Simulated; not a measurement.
# Timings for Mo3InSe3: PBE and r²SCAN

The system is a crystal of composition Mo3InSe3. A run at the r²SCAN level (14 atoms, 4×4×7 k mesh) needed 2.6 min, on 1 thread of an Arm Neoverse V1.

Cell: 14 atoms, space group P6_3/m, edges of 9.208, 9.208 and 4.513 Å, angles of 90°, 90° and 120°, 23.67 Å³ per atom. Single points with forces and stress, computed with an electronic-structure code. Settings: no spin polarisation.
- PBE-D3(BJ) (plane waves to 420 eV with PAW; 3×3×4 mesh): 10 s on 4 threads of an Intel Xeon Platinum 8259CL (Cascade Lake); no gap, pressure −3.3 GPa, largest force 0.339 eV/Å
- r²SCAN (plane waves to 500 eV with PAW; 4×4×7 mesh; also populations and field gradients): 2.6 min on 1 thread of an Arm Neoverse V1; gap 0.82 eV, pressure −2.3 GPa, largest force 0.366 eV/Å

No ratio is drawn from the two times, since the runs differ in hardware and settings.

The r²SCAN run was launched with `dft run input.yaml --threads 1 --pin off --max-ram 2560MiB --backend cpu --events-out ev --progress --plain --runs-dir out`.

Each time is the wall time of a single run on a host shared with other jobs, which makes it rough. The times of the program are those of a development build of December 2026. Gaps are read on the k mesh, which can miss the band edges. The results hold for the settings shown, and need not be converged.
